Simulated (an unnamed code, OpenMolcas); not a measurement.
# C8H17Br: results and run times by method

C8H17Br (SMILES CCCCCCCCBr) has 26 atoms, and is taken here as neutral and with spin multiplicity 3, which need not be its ground state. A run at the B3LYP-D4/def2-TZVP level (398 basis functions) needed 6.6 min in the unnamed code, on 4 threads of an Intel Xeon at 2.5 GHz (Skylake/Cascade Lake).

Neighbour distances: C–Br 1.98 Å, C–C 1.51 to 1.53 Å, C–H 1.09 to 1.10 Å. Single point with forces, run with the unnamed code. Settings: def2-TZVP (398 functions); unrestricted. B3LYP-D4 took 6.6 min on 4 threads of an Intel Xeon at 2.5 GHz (Skylake/Cascade Lake). Result: energy −2889.23995 hartree, dipole 0.73 D.

Another geometry was used too. Neighbour distances: C–Br 1.96 Å, C–C 1.52 to 1.53 Å, C–H 1.09 Å. Single point, run with OpenMolcas 26.06. Settings: ANO-RCC-VDZP (224 functions); unrestricted; DKH2; Cholesky decomposition; SVWN. Result: energy −2916.51712 hartree, dipole 0.57 D.

The B3LYP-D4/def2-TZVP run was launched with `dft run input.yaml --threads 4 --pin off --max-ram 11264MiB --backend cpu --events-out ev --progress --plain --runs-dir out`.

Each time is the wall time of a single run on a host shared with other jobs, which makes it rough. The times of the unnamed code are those of a development build of December 2026. Unless noted, its times include a search for a lower state from other starts. Results belong to these settings; their convergence is not shown here.
